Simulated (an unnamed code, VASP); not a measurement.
# Ba2AsP3 at 2 levels of theory: results, times and hardware

The system is a crystal of composition Ba2AsP3. A relaxation of cell and atoms at the r²SCAN+rVV10 level (6 atoms, 8×8×8 k mesh) needed 3.4 min in the unnamed code, on 2 threads of an Arm Neoverse V2.

Starting cell: 6 atoms, space group Immm, edges of 8.379 Å, angles of 148.8°, 146.3° and 46.5°, 28.05 Å³ per atom. Relaxation of cell and atoms, computed with the unnamed code. Settings: plane waves to 500 eV with PAW; an 8×8×8 k mesh; no spin polarisation. r²SCAN+rVV10 took 3.4 min on 2 threads of an Arm Neoverse V2. Result: relaxed volume 28.89 Å³/atom, no gap.

Starting cell: 6 atoms, space group Immm, edges of 8.843 Å, angles of 150.4°, 146.5° and 45.3°, 31.31 Å³ per atom. Relaxation of cell and atoms, computed with VASP 6.6.1. Settings: plane waves to 500 eV with PAW (As, Ba_sv, P); a 6×6×6 k mesh; no spin polarisation; PBEsol with 1 MPI rank on an AMD EPYC (Zen 5). Result: relaxed volume 28.41 Å³/atom, no gap.

The r²SCAN+rVV10 run was launched with `dft run input.yaml --threads 2 --pin off --max-ram 2211MiB --backend cpu --events-out ev --progress --plain --runs-dir out`.

Each time is the wall time of a single run on a host shared with other jobs, which makes it rough. The unnamed code was a development build of December 2026, and later builds may differ in speed. The results hold for the settings shown, and need not be converged.
